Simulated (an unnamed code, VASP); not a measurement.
# Be4O4: results and run times by method

The system is an interface cell of composition Be4O4. A run at the HSE06 level (8 atoms, 3×4×2 k mesh) took 25 s in the unnamed code, on one NVIDIA H100 GPU and 2 threads of an AMD EPYC 7R13 (Zen 3).

Cell: 8 atoms, edges of 4.347, 2.693 and 4.670 Å, angles of 90°. Single points with forces, populations and analysis of states, computed with the unnamed code. Settings: a 3×4×2 k mesh; no spin polarisation. Each one ran with one NVIDIA H100 GPU and 2 threads of an AMD EPYC 7R13 (Zen 3).

| Method | Basis | Gap (eV) | Largest force (eV/Å) | Wall time |
| --- | --- | --- | --- | --- |
| r²SCAN | PAW, 500 eV | 8.54 | 0.009 | 8.7 s |
| HSE06 | PAW, 420 eV | 9.58 | 0.006 | 25 s |

No ratio is drawn from the two times, since the runs differ in settings.

Another structure of this composition: 8 atoms, edges of 5.215, 3.230 and 4.258 Å, angles of 90°. Single points with forces and stress, run with VASP 6.6.1. Settings: no spin polarisation. Hardware for each run: 1 MPI rank on an AMD EPYC 9R14 (Zen 4).

| Method | Basis | k mesh | Gap (eV) | Largest force (eV/Å) |
| --- | --- | --- | --- | --- |
| PBEsol | PAW (Be, O), 520 eV | 4×6×4 | 4.39 | 0.039 |
| r²SCAN | PAW (Be, O), 580 eV | 3×4×2 | 5.28 | 0.147 |
| HSE06 | PAW (Be, O), 520 eV | 3×4×2 | 6.19 | 0.160 |

The HSE06 (unnamed code) run was launched with `dft run in.yaml --threads 2 --pin off --max-ram 30400MiB --runs-dir r --events-out ev --progress --plain --backend cuda --devices 0, --max-vram 18GiB`.

Times are wall-clock times, each measured once on a host shared with other jobs, which makes it rough. Other jobs may have used the GPU too. The unnamed code was a development build of December 2026, and later builds may differ in speed. Gaps lie between the cell's highest filled and lowest empty level on the k mesh. The 3×4×2 mesh is coarse, and a denser one would cost more. Results belong to these settings; their convergence is not shown here.
